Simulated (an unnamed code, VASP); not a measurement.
# CaGdS2: results and run times by method

The system is a crystal of composition CaGdS2. A run at the HSE06 level (4 atoms, 4×4×4 k mesh) took 60 s in the unnamed code, on 4 threads of an Arm Neoverse V1, building on an earlier run.

Cell: 4 atoms, space group P4/mmm, edges of 3.977, 3.977 and 5.647 Å, angles of 90°, 22.34 Å³ per atom. Single points with forces, stress and populations, computed with the unnamed code. Settings: plane waves to 420 eV with PAW.
- PBE+U (8×8×6 mesh; U = 7 eV on Gd; no spin polarisation): 7.4 s on 4 threads of an Arm Neoverse V2; no gap, pressure 6.0 GPa
- HSE06 (4×4×4 mesh; spin-polarised; started from an earlier run; also DOS and fields on a grid): 60 s on 4 threads of an Arm Neoverse V1; no gap, pressure −0.3 GPa, net moment 7.31 μB
- PBE0 (4×4×4 mesh; spin-polarised; started from an earlier run; also DOS): 64 s on 4 threads of an Arm Neoverse V1; no gap, pressure −0.5 GPa, net moment 7.19 μB

No ratio to PBE+U is drawn for HSE06 or PBE0, since the runs differ in hardware and settings.

Another cell: 8 atoms, space group P4/mmm, edges of 3.977, 3.977 and 11.294 Å, angles of 90°, 22.34 Å³ per atom. Single point with forces, stress and populations, run with VASP 6.6.1. Settings: plane waves to 520 eV with PAW (Ca_sv, Gd, S); a 7×7×3 k mesh; spin-polarised; r²SCAN. Result: no gap, pressure −0.1 GPa.

The HSE06 run was launched with `dft run input.yaml --threads 4 --pin off --max-ram 6144MiB --backend cpu --events-out ev --progress --plain --runs-dir out`.

Times are wall-clock times, each measured once on a shared host, where other jobs can slow it. The times of the unnamed code are those of a development build of December 2026. With spin, its times can include a search for a lower state. The results hold for the settings shown, and need not be converged.
